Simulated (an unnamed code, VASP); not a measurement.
# Timings for ScGa5: r²SCAN

The system is a crystal of composition ScGa5. A run at the r²SCAN level (6 atoms, 8×8×8 k mesh) needed 54 s in the unnamed code, on 1 thread of an Arm Neoverse V2.

Starting cell: 6 atoms, space group Cmmm, edges of 6.418, 6.418 and 4.232 Å, angles of 90°, 90° and 141.7°, 18.03 Å³ per atom. Relaxation of cell and atoms, run with VASP 6.6.1. Settings: plane waves to 500 eV with PAW (Ga_d, Sc_sv); an 8×8×8 k mesh; no spin polarisation; PBE. Result: relaxed volume 18.03 Å³/atom, no gap.

Another cell: 6 atoms, space group Cmmm, edges of 6.394, 6.394 and 4.331 Å, angles of 90°, 90° and 142.5°, 17.98 Å³ per atom. Single point with forces and stress, run with the unnamed code. Settings: plane waves to 500 eV with PAW; an 8×8×8 k mesh; no spin polarisation. r²SCAN took 54 s on 1 thread of an Arm Neoverse V2. Result: no gap, pressure −2.9 GPa, largest force 0.104 eV/Å.

The r²SCAN run was launched with `dft run input.yaml --threads 1 --pin off --max-ram 2560MiB --backend cpu --events-out ev --progress --plain --runs-dir out`.

Times are wall-clock times, each measured once on a host shared with other jobs, which makes it rough. The times of the unnamed code are those of a development build of December 2026. Results belong to these settings; their convergence is not shown here.
